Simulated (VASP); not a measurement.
# Zr8PO15: results and run times by method

The system is a supercell of composition Zr8PO15 with a charge of −1 per cell. A run at the r²SCAN level (24 atoms, 3×3×3 k mesh) needed 15 min in VASP, with 1 MPI rank on an Intel Xeon 6975P-C (Granite Rapids).

Cell: 24 atoms, edges of 7.199 Å, angles of 60°, 10.99 Å³ per atom. Single points with forces and stress, run with VASP 6.6.1. Settings: plane waves to 520 eV with PAW (O, P, Zr_sv); a 3×3×3 k mesh; no spin polarisation. Hardware for each run: 1 MPI rank on an Intel Xeon 6975P-C (Granite Rapids).

| Method | Largest force (eV/Å) | Wall time | Notes |
| --- | --- | --- | --- |
| PBE | 0.059 | 5.2 min |  |
| r²SCAN | 0.088 | 15 min | also field gradients |

No cost ratio is given, since the runs differ in settings. The time of r²SCAN includes a first step with PBE, which took 4.2 min.

Each step of the r²SCAN run was launched with `mpirun -np 1 vasp_std > vasp.out`.

Times are wall-clock times, each measured once on a host shared with other jobs, which makes it rough. Results belong to these settings; their convergence is not shown here.
